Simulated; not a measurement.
# What PBE and CCSD(T) cost for CH8GeO3Si

CH8GeO3Si (SMILES C[SiH](O)[O][GeH2][OH]) has 14 atoms, and is taken here as neutral and with spin multiplicity 1. A run at the CCSD(T)/def2-TZVPP level (326 basis functions) finished in 11 s, on one NVIDIA H100 GPU and 2 threads of an AMD EPYC 7R13 (Zen 3). Every run below took under a minute.

Neighbour distances include: Ge–O 1.77 to 1.78 Å, Si–O 1.63 to 1.66 Å, Si–C 1.85 Å, Ge–H 1.53 to 1.54 Å. Single points, computed with an electronic-structure code. Each one ran with one NVIDIA H100 GPU and 2 threads of an AMD EPYC 7R13 (Zen 3).

| Method | Basis | Energy (hartree) | Correlation energy (hartree) | HOMO–LUMO gap (eV) | Dipole (D) | Wall time | Notes |
| --- | --- | --- | --- | --- | --- | --- | --- |
| PBE-D4 | def2-TZVPP (326 functions) | −2634.62234 | – | 6.42 | 1.46 | 2.7 s | also forces |
| r²SCAN-D4 | def2-TZVPP (326 functions) | −2635.22025 | – | 7.28 | 1.51 | 3.3 s | also forces |
| PBE0-D4 | def2-TZVPP (326 functions) | −2634.71548 | – | 8.73 | – | 3.3 s |  |
| ωB97M-V | def2-TZVPP (326 functions) | −2635.15545 | – | 12.51 | 1.57 | 4.5 s | also forces |
| ωB97X-V | def2-TZVPP (326 functions) | −2635.06387 | – | 13.06 | – | 5.5 s |  |
| B2PLYP | def2-TZVPP (326 functions) | −2634.71618 | – | – | – | 4.6 s | 18 frozen orbitals |
| MP2 | def2-QZVPP (627 functions) | −2633.40729 | −1.61799 | – | – | 6.0 s | 18 frozen orbitals |
| CCSD(T) | def2-TZVPP (326 functions) | −2633.07909 | −1.35477 | – | – | 11 s | 18 frozen orbitals |

No ratio to PBE-D4/def2-TZVPP is drawn for the higher levels, because of different settings or a GPU on a shared host.

The CCSD(T)/def2-TZVPP run was launched with `dft run in.yaml --threads 2 --pin off --events-out ev --progress --plain --max-ram 31744MiB --backend cuda --devices 0, --max-vram 18GiB`.

Times are wall-clock times, each measured once on a host shared with other jobs, which makes it rough. Other jobs may have used the GPU too. The times of the program are those of a development build of December 2026. Unless noted, its times include a search for a lower state from other starts. The results hold for the settings shown, and need not be converged.
